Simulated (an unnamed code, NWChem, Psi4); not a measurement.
C2H5N at 19 levels of theory: results, times and hardware

C2H5N (SMILES CC=N) has 8 atoms, and is taken here as neutral and with spin multiplicity 1.

Neighbour distances: C–N 1.26 Å, C–C 1.49 Å, N–H 1.02 Å, C–H 1.09 to 1.10 Å. Single points, computed with the unnamed code.

Method     Basis                    Energy (hartree)  Correlation energy (hartree)  HOMO–LUMO gap (eV)  Dipole (D)  Wall time  Hardware                                                 Notes
PBE-D4     def2-TZVPP               −133.83231        –                             –                   –           1.1 s      2 threads, Arm Neoverse V2
r²SCAN-D4  def2-TZVPP               −133.92287        –                             –                   –           2.1 s      2 threads, Arm Neoverse V2
HF         pcseg-2 (160 functions)  −133.12204        –                             14.04               2.79        19 s       1 thread, Arm Neoverse V1                                also forces
B3LYP-D4   def2-TZVPP               −134.01862        –                             –                   –           1.4 s      2 threads, Arm Neoverse V2
PBE0-D4    def2-TZVPP               −133.84414        –                             7.58                –           1.4 s      2 threads, Arm Neoverse V2
ωB97M-V    def2-TZVPP               −133.93857        –                             –                   –           4.5 s      2 threads, Arm Neoverse V2
B2PLYP     def2-TZVPP               −133.88721        –                             –                   –           3.8 s      4 threads, Intel Xeon at 2.5 GHz (Skylake/Cascade Lake)  3 frozen orbitals
MP2        6-31G* (55 functions)    −133.48936        −0.41724                      –                   –           0.37 s     1 thread, Arm Neoverse V1                                3 frozen orbitals
CCSD(T)    def2-TZVPP               −133.72383        −0.59391                      –                   –           18 s       2 threads, Arm Neoverse V2                               3 frozen orbitals
CCSDT      STO-3G (20 functions)    −131.62920        −0.21817                      –                   –           0.40 s     1 thread, Arm Neoverse V1                                3 frozen orbitals
CCSDT(Q)   STO-3G (20 functions)    −131.62966        −0.21863                      –                   –           0.50 s     1 thread, Arm Neoverse V1                                3 frozen orbitals
CCSDTQ     STO-3G (20 functions)    −131.62972        −0.21869                      –                   –           11 s       1 thread, Arm Neoverse V1                                3 frozen orbitals

With matching settings and hardware, r²SCAN-D4/def2-TZVPP took about 1.9 times as long as PBE-D4/def2-TZVPP, ωB97M-V/def2-TZVPP about 4.1 times and CCSD(T)/def2-TZVPP about 16 times. No ratio to PBE-D4/def2-TZVPP is drawn for some of the others, since the runs differ in hardware or settings.

The geometry is the same as above. Single points, run with Psi4 1.11.

Method      Basis                           Energy (hartree)  Correlation energy (hartree)  HOMO–LUMO gap (eV)  Dipole (D)  Hardware                                               Notes
PBE         6-311+G** (96 functions)        −133.81408        –                             4.83                2.64        1 thread, AMD EPYC 7B13 (Zen 3)
r²SCAN      6-311+G** (96 functions)        −133.90656        –                             5.40                2.70        1 thread, Intel Xeon Platinum 8488C (Sapphire Rapids)  also forces
HF          6-311+G** (96 functions)        −133.11239        –                             13.28               2.88        1 thread, Intel Xeon 6975P-C (Granite Rapids)          also forces
MN15        Sadlej-LPol-ds (173 functions)  −133.83380        –                             9.03                2.57        1 thread, Intel Xeon at 2.6 GHz (Ice Lake)             density fitting; also forces
DSD-PBEP86  6-311+G** (96 functions)        −133.70812        –                             –                   –           1 thread, Intel Xeon 6975P-C (Granite Rapids)          3 frozen orbitals; density fitting for correlation
MP2         6-311+G** (96 functions)        −133.58392        −0.47153                      –                   –           1 thread, Intel Xeon 6975P-C (Granite Rapids)          3 frozen orbitals
MP3         6-311+G** (96 functions)        −133.60855        −0.49616                      –                   –           1 thread, Intel Xeon 6975P-C (Granite Rapids)          3 frozen orbitals
CCSD(T)     6-311+G** (96 functions)        −133.63417        −0.52178                      –                   –           1 thread, AMD EPYC 7B13 (Zen 3)                        3 frozen orbitals

MP2/6-311+G** gives 90 % of the correlation energy of CCSD(T)/6-311+G**.

The geometry is the same as above. Single points, computed with NWChem 7.3.0.

Method   Basis                     Energy (hartree)  Correlation energy (hartree)  HOMO–LUMO gap (eV)  Dipole (D)  Hardware                                               Notes
PBE      6-311+G** (96 functions)  −133.81408        –                             –                   2.64        1 thread, Intel Xeon Platinum 8375C (Ice Lake)         also forces
r²SCAN   6-311+G** (96 functions)  −133.90653        –                             5.40                2.70        1 thread, Intel Xeon Platinum 8259CL (Cascade Lake)    also forces
HF       pcseg-2 (160 functions)   −133.12204        –                             14.04               2.79        1 thread, Intel Xeon Platinum 8488C (Sapphire Rapids)  also forces
TPSSh    pcseg-2 (160 functions)   −134.01095        –                             6.24                2.55        1 thread, Intel Xeon Platinum 8488C (Sapphire Rapids)  also forces
B2PLYP   6-311+G** (96 functions)  −133.84938        –                             –                   –           1 thread, Intel Xeon Platinum 8259CL (Cascade Lake)    3 frozen orbitals
MP2      pcseg-1 (67 functions)    −133.48592        −0.44497                      –                   –           1 thread, Intel Xeon Platinum 8488C (Sapphire Rapids)  3 frozen orbitals
CCSD(T)  6-311+G** (96 functions)  −133.63417        −0.52178                      –                   –           1 thread, Intel Xeon Platinum 8375C (Ice Lake)         3 frozen orbitals

No ratio to PBE/6-311+G** is drawn for the higher levels, since the runs differ in hardware or settings.

Neighbour distances at the start: C–N 1.28 Å, C–C 1.50 Å, N–H 1.04 Å, C–H 1.11 to 1.12 Å. Geometry optimisations, run with the unnamed code.

Method     Basis                    Energy (hartree)  Dipole (D)  Wall time  Hardware                                                 Notes
LDA        def2-SVP (67 functions)  −132.64542        1.85        11 s       2 threads, AMD EPYC (Zen 3)
r²SCAN-D4  def2-TZVPP               −133.92389        2.02        8.7 s      4 threads, Intel Xeon Platinum 8488C (Sapphire Rapids)
B3LYP-D4   def2-TZVPP               −134.01972        2.02        7.8 s      4 threads, Intel Xeon Platinum 8488C (Sapphire Rapids)
B2PLYP     def2-TZVPP               −133.88845        –           54 s       4 threads, Intel Xeon at 2.5 GHz (Skylake/Cascade Lake)  3 frozen orbitals

No ratio to LDA/def2-SVP is drawn for r²SCAN-D4/def2-TZVPP, B3LYP-D4/def2-TZVPP or B2PLYP/def2-TZVPP, since the runs differ in hardware and settings.

The CCSD(T)/6-311+G** (Psi4) run was launched with:
    psi4 calc.dat calc.out -n 1

Times are wall-clock times, each measured once on a host shared with other jobs, which makes it rough. The times of the unnamed code are those of a development build of December 2026. Unless noted, its times include a search for a lower state from other starts. The results hold for the settings shown, and need not be converged.
